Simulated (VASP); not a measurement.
# What PBE and r²SCAN cost for VCd2

The system is a crystal of composition VCd2. A run at the r²SCAN level (6 atoms, 7×7×7 k mesh) needed 19 min in VASP, with 1 MPI rank on an Intel Xeon Platinum 8259CL (Cascade Lake).

Starting cell: 6 atoms, space group Fd-3m, edges of 5.571 Å, angles of 60°, 20.38 Å³ per atom. Relaxation of cell and atoms, computed with VASP 6.6.1. Further output: populations. Settings: plane waves to 500 eV with PAW (Cd, V_sv); an 8×8×8 k mesh; spin-polarised. PBE took 13 min with 1 MPI rank on an Intel Xeon. Result: relaxed volume 20.69 Å³/atom, no gap, net moment 6.10 μB.

Another cell: 6 atoms, space group Fd-3m, edges of 5.748 Å, angles of 60°, 22.38 Å³ per atom. Single point, run with VASP 6.6.1. Settings: plane waves to 550 eV with PAW (Cd, V_sv); a 7×7×7 k mesh; no spin polarisation. r²SCAN took 19 min with 1 MPI rank on an Intel Xeon Platinum 8259CL (Cascade Lake). Result: no gap, pressure −11.7 GPa.

The time of r²SCAN includes a first step with PBE, which took 3.8 min.

Each step of the r²SCAN run was launched with `mpirun -np 1 vasp_std > vasp.out`.

Each time is the wall time of a single run on a shared host, where other jobs can slow it. Results belong to these settings; their convergence is not shown here.
